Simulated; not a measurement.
CH5FO3Si: results and run times by method

CH5FO3Si (SMILES CO[Si](O)(O)F) has 11 atoms, and is taken here as neutral and with spin multiplicity 1. A run at the CCSD(T)/def2-TZVPP level (267 basis functions) finished in 4.0 min, on 4 threads of an Arm Neoverse V2. Every run below took under five minutes.

Neighbour distances include: Si–F 1.60 Å, Si–O 1.61 to 1.62 Å, C–O 1.41 Å, O–H 0.96 Å. Single points, run with an electronic-structure code. Each run used 4 threads of an Arm Neoverse V2.

Method     Basis                       Energy (hartree)  Correlation energy (hartree)  HOMO–LUMO gap (eV)  Dipole (D)  Wall time  Notes
BLYP-D4    def2-TZVPP (267 functions)  −656.47152        –                             6.54                –           2.0 s
revPBE-D4  def2-TZVPP (267 functions)  −656.35028        –                             6.70                –           1.8 s
B97M-V     def2-TZVPP (267 functions)  −656.34535        –                             7.42                –           8.5 s
r²SCAN-D4  def2-TZVPP (267 functions)  −656.32874        –                             7.71                0.44        4.2 s      also forces
HSE06-D4   def2-TZVPP (267 functions)  −655.99974        –                             8.47                –           2.8 s
PBE0-D4    def2-TZVPP (267 functions)  −656.02292        –                             9.25                –           2.6 s
ωB97X-V    def2-TZVPP (267 functions)  −656.35596        –                             13.71               –           7.0 s
PBE-QIDH   def2-TZVPP (267 functions)  −655.89455        –                             –                   –           5.0 s      10 frozen orbitals
MP2        def2-QZVPP (505 functions)  −655.53829        −1.35215                      –                   –           19 s       10 frozen orbitals
RPA@PBE    def2-TZVPP (267 functions)  −656.00671        −1.92083                      –                   –           4.7 s      10 frozen orbitals
CCSD(T)    def2-TZVPP (267 functions)  −655.46992        −1.31172                      –                   –           4.0 min    10 frozen orbitals

At the same numerical settings on the same kind of machine, PBE-QIDH/def2-TZVPP took about 2.4 times as long as BLYP-D4/def2-TZVPP, RPA@PBE/def2-TZVPP about 2.3 times and CCSD(T)/def2-TZVPP about 120 times. No ratio to BLYP-D4/def2-TZVPP is drawn for r²SCAN-D4/def2-TZVPP or MP2/def2-QZVPP, since the runs differ in settings.

The CCSD(T)/def2-TZVPP run was launched with:
    dft run in.yaml --threads 4 --pin off --events-out ev --progress --plain --max-ram 10444MiB

Each time is the wall time of a single run on a host shared with other jobs, which makes it rough. The times of the program are those of a development build of December 2026. Unless noted, its times include a search for a lower state from other starts. The results hold for the settings shown, and need not be converged.
